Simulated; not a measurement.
CaTa7O19: results and run times by method

The system is a supercell of composition CaTa7O19. A run at the HSE06 level (27 atoms, 1×1×1 shifted k mesh) finished in 90 s, on 8 threads of an AMD EPYC 7R43 (Zen 3), building on an earlier run. Every run below took under five minutes.

Cell: 27 atoms, edges of 12.505, 6.727 and 13.272 Å, angles of 68.6°, 30.1° and 81.3°, 18.07 Å³ per atom. Single points with forces, computed with an electronic-structure code. Settings: a 1×1×1 shifted k mesh; spin-polarised; total moment held. Each run used 8 threads of an AMD EPYC 7R43 (Zen 3).

Method  Basis                         Gap (eV)  Largest force (eV/Å)  Net moment (μB)  Wall time  Notes
PBEsol  PAW (an earlier set), 550 eV  0.55      0.016                 1.00             13 s
r²SCAN  PAW (an earlier set), 500 eV  0.73      0.238                 1.00             18 s
HSE06   PAW (an earlier set), 420 eV  1.42      1.002                 1.00             90 s       started from an earlier run; also populations, field gradients and analysis of states

No ratio to PBEsol is drawn for r²SCAN or HSE06, since the runs differ in settings. At one k point in this cell, the results of HSE06 may be off.

The HSE06 run was launched with:
    dft run input.yaml --threads 8 --pin off --max-ram 19783MiB --backend cpu --events-out ev --progress --plain --runs-dir out

Times are wall-clock times, each measured once on a host shared with other jobs, which makes it rough. The times of the program are those of a development build of December 2026. With spin, its times can include a search for a lower state. Gaps lie between the cell's highest filled and lowest empty level on the k mesh. The 1×1×1 mesh is coarse, and a denser one would cost more. The results hold for the settings shown, and need not be converged.
